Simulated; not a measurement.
# HfAl47O72: results and run times by method

The system is a supercell of composition HfAl47O72 with a charge of +1 per cell. A run at the HSE06 level (120 atoms, 1×1×1 shifted k mesh) took 24 s, on one NVIDIA GB200 GPU and 8 threads of an Arm Neoverse V2.

Cell: 120 atoms, edges of 9.548, 9.548 and 13.014 Å, angles of 90°, 90° and 120°, 8.56 Å³ per atom. Single points with forces, populations and analysis of states, run with an electronic-structure code. Settings: a 1×1×1 shifted k mesh; no spin polarisation; symmetry off. Each run used one NVIDIA GB200 GPU and 8 threads of an Arm Neoverse V2.

| Method | Basis | Gap (eV) | Largest force (eV/Å) | Wall time |
| --- | --- | --- | --- | --- |
| r²SCAN | PAW, 500 eV | 6.42 | 0.095 | 4.2 s |
| HSE06 | PAW, 420 eV | 7.67 | 0.100 | 24 s |

No cost ratio is given, since the runs differ in settings.

The HSE06 run was launched with `dft run in.yaml --threads 8 --pin off --max-ram 118750MiB --runs-dir r --events-out ev --progress --plain --backend cuda --devices 0, --max-vram 170GiB`.

Times are wall-clock times, each measured once on a shared host, where other jobs can slow it. Other jobs may have used the GPU too. The times of the program are those of a development build of December 2026. Gaps lie between the cell's highest filled and lowest empty level on the k mesh. The 1×1×1 mesh is coarse, and a denser one would cost more. The results hold for the settings shown, and need not be converged.
